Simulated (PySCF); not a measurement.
# What CAM-B3LYP and PBE0 cost for C4H6BClSi

C4H6BClSi (SMILES BC=C1C=C[SiH]1Cl) has 13 atoms, and is taken here as neutral and with spin multiplicity 1. An NMR calculation at the PBE0/pcSseg-1 level (163 basis functions) needed 21 s in PySCF, on 1 thread of an AMD EPYC 7B13 (Zen 3). Every run below took under a minute.

Neighbour distances include: Si–Cl 2.01 Å, Si–C 1.90 to 1.91 Å, C–C 1.35 to 1.46 Å, B–C 1.53 Å. NMR calculation with field gradients, computed with PySCF 2.14.0 (with in-house routines). Settings: pcSseg-1 (163 functions); density fitting. PBE0 took 21 s on 1 thread of an AMD EPYC 7B13 (Zen 3). Result: mean C shielding 12.6 ppm, mean H shielding 24.52 ppm, HOMO–LUMO gap 5.09 eV.

Neighbour distances include: Si–Cl 2.01 Å, Si–C 1.90 to 1.91 Å, C–C 1.35 to 1.46 Å, B–C 1.53 Å. NMR calculation, run with PySCF 2.14.0 (with in-house routines). Settings: pcSseg-1 (163 functions); density fitting. CAM-B3LYP took 22 s on 1 thread of an Arm Neoverse V1. Result: mean C shielding 8.0 ppm, mean H shielding 24.69 ppm, HOMO–LUMO gap 7.32 eV.

Times are wall-clock times, each measured once on a shared host, where other jobs can slow it. Results belong to these settings; their convergence is not shown here.
